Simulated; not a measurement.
# Timings for C2FSe: HF and r²SCAN

C2FSe (SMILES F[Se]1[C][C]1) has 4 atoms, and is taken here as neutral and with spin multiplicity 2. A run at the r²SCAN-D4/def2-SVP level (74 basis functions) needed 7.8 s, on 1 thread of an AMD EPYC (Zen 3). Every run below took under ten seconds.

Neighbour distances: Se–F 1.84 Å, C–Se 1.87 to 2.13 Å, C–C 1.28 Å. Single points, run with an electronic-structure code. Settings: unrestricted. Each one ran with 1 thread of an AMD EPYC (Zen 3).

| Method | Basis | Energy (hartree) | Wall time | Notes |
| --- | --- | --- | --- | --- |
| r²SCAN-D4 | def2-SVP (74 functions) | −2576.85710 | 7.8 s | no search from other starts |
| HF | STO-3G (33 functions) | −2546.12078 | 5.2 s |  |

No cost ratio is given, since the runs differ in settings. ⟨S²⟩ of the unrestricted determinant reaches 0.93, against 0.75 for a pure spin state. A busy host probably lengthened the run of HF/STO-3G.

The r²SCAN-D4/def2-SVP run was launched with `dft run input.yaml --threads 1 --pin off --max-ram 2610MiB --events-out events.jsonl --progress --plain --runs-dir runs`.

Times are wall-clock times, each measured once on a host shared with other jobs, which makes it rough. The program was a development build of December 2026, and later builds may differ in speed. Unless noted, its times include a search for a lower state from other starts. The results hold for the settings shown, and need not be converged.
